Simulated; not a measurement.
# Timings for CHF3OSi: HF and r²SCAN

CHF3OSi (SMILES FC=[O+][Si-](F)F) has 7 atoms, and is taken here as neutral and with spin multiplicity 1. A run at the r²SCAN-D4/def2-SVP level (93 basis functions) took 5.7 s, on 1 thread of an AMD EPYC (Zen 3).

Neighbour distances include: Si–F 1.60 Å, Si–O 1.68 Å, C–F 1.34 Å, C–O 1.24 Å. Single points, run with an electronic-structure code. Each run used 1 thread of an AMD EPYC (Zen 3).
- r²SCAN-D4 (def2-SVP, 93 functions; no search from other starts): 5.7 s; energy −702.38290 hartree, HOMO–LUMO gap 1.57 eV
- HF (STO-3G, 35 functions): 0.80 s; energy −691.48900 hartree

No cost ratio is given, since the runs differ in settings.

The r²SCAN-D4/def2-SVP run was launched with `dft run input.yaml --threads 1 --pin off --max-ram 2610MiB --events-out events.jsonl --progress --plain --runs-dir runs`.

Times are wall-clock times, each measured once on a shared host, where other jobs can slow it. The program was a development build of December 2026, and later builds may differ in speed. Unless noted, its times include a search for a lower state from other starts. The results hold for the settings shown, and need not be converged.
